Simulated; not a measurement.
# How long does B2PLYP take for C7H7O?

C7H7O has 15 atoms, and is taken here with a charge of −1 and with spin multiplicity 1. A run at the B2PLYP/def2-TZVPPD level finished in 18 s, on 8 threads of an Arm Neoverse V2. Every run below took under a minute.

Neighbour distances: C–O 1.26 Å, C–C 1.38 to 1.49 Å, C–H 1.09 to 1.10 Å. Single points, run with an electronic-structure code. Settings: def2-TZVPPD. Hardware for each run: 8 threads of an Arm Neoverse V2.

| Method | Energy (hartree) | Wall time | Notes |
| --- | --- | --- | --- |
| LDA | −343.32762 | 2.2 s |  |
| PBE-D4 | −345.94125 | 3.6 s |  |
| r²SCAN-D4 | −346.16511 | 7.4 s |  |
| B3LYP-D4 | −346.39000 | 4.9 s |  |
| PBE0-D4 | −345.96057 | 4.7 s |  |
| ωB97M-V | −346.21815 | 16 s |  |
| B2PLYP | −346.06583 | 18 s | 8 frozen orbitals |

On like hardware and at like settings, r²SCAN-D4 took about 2.0 times as long as PBE-D4, ωB97M-V about 4.5 times and B2PLYP about 5.1 times.

The B2PLYP run was launched with `dft run input.yaml --threads 8 --pin off --max-ram 22528MiB --backend cpu --events-out ev --progress --plain --runs-dir out`.

Each time is the wall time of a single run on a host shared with other jobs, which makes it rough. The times of the program are those of a development build of December 2026. Unless noted, its times include a search for a lower state from other starts. The results hold for the settings shown, and need not be converged.
